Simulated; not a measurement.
# Timings for CH6NNaOSi: HF and r²SCAN

CH6NNaOSi has 11 atoms, and is taken here as neutral and with spin multiplicity 1. A run at the r²SCAN-D4/def2-SVP level (105 basis functions) needed 2.4 s, on 2 threads of an Arm Neoverse V1. Every run below took under ten seconds.

Neighbour distances include: Si–O 1.60 Å, Na–O 2.05 Å, Na–N 2.12 Å, Na–C 2.45 Å. Single points, computed with an electronic-structure code. Each run used 2 threads of an Arm Neoverse V1.
- r²SCAN-D4 (def2-SVP, 105 functions; no search from other starts): 2.4 s; energy −623.06983 hartree
- HF (STO-3G, 39 functions): 0.18 s; energy −613.91907 hartree

No cost ratio is given, since the runs differ in settings.

The r²SCAN-D4/def2-SVP run was launched with `dft run input.yaml --threads 2 --pin off --max-ram 4350MiB --events-out events.jsonl --progress --plain --runs-dir runs`.

Times are wall-clock times, each measured once on a host shared with other jobs, which makes it rough. The times of the program are those of a development build of December 2026. Unless noted, its times include a search for a lower state from other starts. Results belong to these settings; their convergence is not shown here.
